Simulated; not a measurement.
What PBEsol and HSE06 cost for ScCl3

The system is a crystal of composition ScCl3. A run at the HSE06 level (8 atoms, 3×3×3 k mesh) took 11 s, on 8 threads of an Intel Xeon 6975P-C (Granite Rapids). Every run below took under five minutes.

Cell: 8 atoms, space group R-3, edges of 7.284 Å, angles of 51.8°, 27.55 Å³ per atom. Single points with forces and stress, computed with an electronic-structure code. Settings: no spin polarisation.

Method  Basis                         k mesh  Gap (eV)  Pressure (GPa)  Largest force (eV/Å)  Wall time  Hardware
PBEsol  PAW (an earlier set), 420 eV  3×3×3   3.90      0.0             0.000                 2.8 s      4 threads, Intel Xeon at 2.6 GHz (Ice Lake)
r²SCAN  PAW (an earlier set), 500 eV  6×6×6   4.39      1.1             0.211                 12 s       4 threads, Arm Neoverse V2
HSE06   PAW (an earlier set), 420 eV  3×3×3   5.49      1.2             0.120                 11 s       8 threads, Intel Xeon 6975P-C (Granite Rapids)

No ratio to PBEsol is drawn for r²SCAN or HSE06, since the runs differ in hardware and settings. The gap is 1.59 eV wider with HSE06 than with PBEsol.

Starting cell: 8 atoms, space group R-3, edges of 6.980 Å, angles of 54.4°, 26.11 Å³ per atom. Relaxations of cell and atoms, run with an electronic-structure code. Settings: a 6×6×6 k mesh; no spin polarisation.

Method  Basis                         Relaxed volume (Å³/atom)  Gap (eV)  Wall time  Hardware                                              Notes
LDA     PAW (an earlier set), 420 eV  23.79                     3.46      32 s       4 threads, Arm Neoverse V2                            also fields on a grid
r²SCAN  PAW (an earlier set), 500 eV  27.25                     4.26      2.0 min    4 threads, Intel Xeon Platinum 8259CL (Cascade Lake)

No ratio is drawn from the two times, since the runs differ in hardware and settings.

The HSE06 run was launched with:
    dft run input.yaml --threads 8 --pin off --max-ram 22528MiB --backend cpu --events-out ev --progress --plain --runs-dir out

Times are wall-clock times, each measured once on a shared host, where other jobs can slow it. The times of the program are those of a development build of December 2026. Gaps are read on the k mesh, which can miss the band edges. The results hold for the settings shown, and need not be converged.
